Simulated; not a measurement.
Timings for Si3PNH10: r²SCAN, CCSD(T) and more

Si3PNH10 (SMILES N[SiH2]P([SiH3])[SiH3]) has 15 atoms, and is taken here as neutral and with spin multiplicity 1. A run at the CCSD(T)/def2-SVP level (136 basis functions) took 12 s, on 4 threads of an Arm Neoverse V1. Every run below took under a minute.

Neighbour distances: Si–P 2.26 to 2.27 Å, Si–N 1.74 Å, Si–H 1.49 to 1.50 Å, N–H 1.02 Å. Single points, run with an electronic-structure code. Each one ran with 4 threads of an Arm Neoverse V1.

Method   Basis                       Energy (hartree)  Correlation energy (hartree)  Wall time  Notes
MP2      def2-TZVPP (339 functions)  −1268.68237       −0.75856                      9.6 s      21 frozen orbitals
CCSD(T)  def2-SVP (136 functions)    −1268.13016       −0.70365                      12 s       21 frozen orbitals

No cost ratio is given, since the runs differ in settings.

Another geometry was used too. Neighbour distances: Si–P 2.22 to 2.23 Å, Si–N 1.71 Å, Si–H 1.46 to 1.47 Å, N–H 1.01 Å. Single point, run with an electronic-structure code. Settings: def2-SVP (136 functions); no search from other starts. r²SCAN-D4 took 2.1 s on 4 threads of an Arm Neoverse V1. Result: energy −1270.07031 hartree.

The CCSD(T)/def2-SVP run was launched with:
    dft run input.yaml --threads 4 --pin off --max-ram 7830MiB --events-out events.jsonl --progress --plain --runs-dir runs

Each time is the wall time of a single run on a shared host, where other jobs can slow it. The program was a development build of December 2026, and later builds may differ in speed. Unless noted, its times include a search for a lower state from other starts. Results belong to these settings; their convergence is not shown here.
